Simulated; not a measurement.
# The cost of calculations on C2H6BISi

C2H6BISi (SMILES IC1CB[SiH2]1) has 11 atoms, and is taken here as neutral and with spin multiplicity 1. A run at the CCSD(T)/def2-TZVPP level (269 basis functions) took 6.9 min, on 4 threads of an Intel Xeon Platinum 8259CL (Cascade Lake).

Neighbour distances include: C–I 2.14 Å, Si–C 1.91 Å, B–Si 2.02 Å, C–C 1.54 Å. Single points, computed with an electronic-structure code. Settings: core potential. Each one ran with 4 threads of an Intel Xeon Platinum 8259CL (Cascade Lake).

| Method | Basis | Energy (hartree) | Correlation energy (hartree) | HOMO–LUMO gap (eV) | Dipole (D) | Wall time | Notes |
| --- | --- | --- | --- | --- | --- | --- | --- |
| LDA | def2-TZVPP (269 functions) | −689.24948 | – | 2.39 | – | 2.6 s |  |
| BLYP-D4 | def2-TZVPP (269 functions) | −691.76398 | – | 2.49 | – | 9.5 s |  |
| B97M-V | def2-TZVPP (269 functions) | −691.79019 | – | 2.98 | – | 22 s |  |
| r²SCAN-D4 | def2-TZVPP (269 functions) | −691.88714 | – | 2.99 | 2.09 | 16 s | also forces |
| HSE06-D4 | def2-TZVPP (269 functions) | −691.61484 | – | 3.75 | – | 15 s |  |
| PBE0-D4 | def2-TZVPP (269 functions) | −691.63044 | – | 4.53 | – | 11 s |  |
| ωB97X-V | def2-TZVPP (269 functions) | −691.78082 | – | 8.96 | – | 19 s |  |
| PBE-QIDH | def2-TZVPP (269 functions) | −691.36680 | – | – | – | 21 s | 12 frozen orbitals |
| MP2 | def2-QZVPP (503 functions) | −690.77091 | −1.26097 | – | – | 60 s | 12 frozen orbitals |
| RPA@PBE | def2-TZVPP (269 functions) | −691.03017 | −1.59163 | – | – | 13 s | 12 frozen orbitals |
| CCSD(T) | def2-TZVPP (269 functions) | −690.60019 | −1.10492 | – | – | 6.9 min | 12 frozen orbitals |

At the same numerical settings on the same kind of machine, PBE-QIDH/def2-TZVPP took about 8.2 times as long as LDA/def2-TZVPP, RPA@PBE/def2-TZVPP about 5.1 times and CCSD(T)/def2-TZVPP about 160 times. No ratio to LDA/def2-TZVPP is drawn for some of the others, because of different settings or possibly different loads on the hosts.

Times are wall-clock times, each measured once on a host shared with other jobs, which makes it rough. The times of the program are those of a development build of December 2026. Unless noted, its times include a search for a lower state from other starts. The results hold for the settings shown, and need not be converged.
